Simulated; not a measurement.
# What PBE and PBE0 cost for Hf3H12O12

Hf3H12O12 has 27 atoms, and is taken here with a charge of +1 and with spin multiplicity 2. A run at the PBE0-D4/def2-TZVP level (564 basis functions) finished in 11 s, on one NVIDIA H100 GPU and 2 threads of an AMD EPYC 7R13 (Zen 3).

Neighbour distances: Hf–Hf 3.43 to 3.81 Å, Hf–O 1.94 to 2.20 Å, O–H 0.97 to 1.02 Å. No bond of normal length joins Hf3H10O11 and H2O, which come within 1.60 Å. Single points, computed with an electronic-structure code. Settings: def2-TZVP (564 functions); unrestricted; no search from other starts; density fitting; core potential. Each run used one NVIDIA H100 GPU and 2 threads of an AMD EPYC 7R13 (Zen 3).
- PBE-D4 (started from an earlier run): 13 s; energy −1054.11210 hartree
- LC-ωPBE (started from an earlier run): 18 s; energy −1054.46089 hartree
- PBE0-D4: 11 s; energy −1053.95200 hartree

No ratio to PBE-D4 is drawn for LC-ωPBE or PBE0-D4, because of different settings or a start from an earlier run.

The PBE0-D4 run was launched with `dft run in.yaml --threads 2 --pin off --events-out ev --progress --plain --max-ram 22528MiB --backend cuda --devices 0, --max-vram 18GiB`.

Each time is the wall time of a single run on a host shared with other jobs, which makes it rough. Other jobs may have used the GPU too. The program was a development build of December 2026, and later builds may differ in speed. The results hold for the settings shown, and need not be converged.
